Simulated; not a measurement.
# How long does PBE0 take for SiNH3OF?

SiNH3OF (SMILES [NH3+][Si-]([O])F) has 7 atoms, and is taken here as neutral and with spin multiplicity 2. A geometry optimisation at the PBE0-D4/cc-pVDZ level (75 basis functions) took 38 s, on 2 threads of an Arm Neoverse V2. Every run below took under a minute.

Neighbour distances: Si–F 1.64 Å, Si–O 1.51 Å, Si–N 2.10 Å, N–H 1.01 to 1.02 Å. Single points, computed with an electronic-structure code. Settings: unrestricted. Hardware for each run: 1 thread of an AMD EPYC (Zen 3).

| Method | Basis | Energy (hartree) | Wall time | Notes |
| --- | --- | --- | --- | --- |
| r²SCAN-D4 | def2-SVP (75 functions) | −520.75462 | 6.9 s | no search from other starts |
| HF | STO-3G (27 functions) | −512.89226 | 1.1 s |  |

No ratio is drawn from the two times, since the runs differ in settings.

Neighbour distances at the start: Si–F 1.65 Å, Si–O 1.70 Å, Si–N 1.72 Å, N–H 1.04 to 1.09 Å. Geometry optimisation, computed with an electronic-structure code. Settings: cc-pVDZ (75 functions); unrestricted. PBE0-D4 took 38 s on 2 threads of an Arm Neoverse V2. Result: energy −520.80565 hartree, dipole 6.70 D.

The PBE0-D4/cc-pVDZ run was launched with `dft run input.yaml --threads 2 --pin off --max-ram 3072MiB --backend cpu --events-out ev --progress --plain --runs-dir out`.

Each time is the wall time of a single run on a shared host, where other jobs can slow it. The times of the program are those of a development build of December 2026. Unless noted, its times include a search for a lower state from other starts. Results belong to these settings; their convergence is not shown here.
